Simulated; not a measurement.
# How long does CCSD(T) take for MoHO3Cl?

MoHO3Cl (SMILES [O]=[Mo](=[O])([OH])[Cl]) has 6 atoms, and is taken here as neutral and with spin multiplicity 3, which need not be its ground state. A run at the CCSD(T)/def2-SVP level (96 basis functions) needed 13 min, on 1 thread of an Arm Neoverse V1.

Neighbour distances: Mo–Cl 2.25 Å, Mo–O 1.67 to 1.86 Å, O–H 0.96 Å. Single points, computed with an electronic-structure code. Settings: def2-SVP (96 functions); unrestricted; core potential. Hardware for each run: 1 thread of an Arm Neoverse V1.

| Method | Energy (hartree) | Correlation energy (hartree) | Wall time | Notes |
| --- | --- | --- | --- | --- |
| PBE | −754.01471 | – | 66 s |  |
| SVWN5 | −751.21675 | – | 32 s |  |
| HF | −751.85667 | – | 39 s |  |
| MP2 | −752.85417 | −0.99750 | 73 s | 8 frozen orbitals |
| CCSD(T) | −752.92038 | −1.06371 | 13 min | 8 frozen orbitals |

No ratio to PBE is drawn for MP2 or CCSD(T), because of different settings or searches for a lower state. ⟨S²⟩ of the unrestricted determinant reaches 2.31, against 2.00 for a pure spin state. MP2 gives 94 % of the correlation energy of CCSD(T). The T1 diagnostic reaches 0.054, so coupled cluster is less dependable here than usual.

The CCSD(T) run was launched with `dft run input.yaml --threads 1 --pin off --max-ram 2610MiB --events-out events.jsonl --progress --plain --runs-dir runs`.

Each time is the wall time of a single run on a shared host, where other jobs can slow it. The times of the program are those of a development build of December 2026. Unless noted, its times include a search for a lower state from other starts. The results hold for the settings shown, and need not be converged.
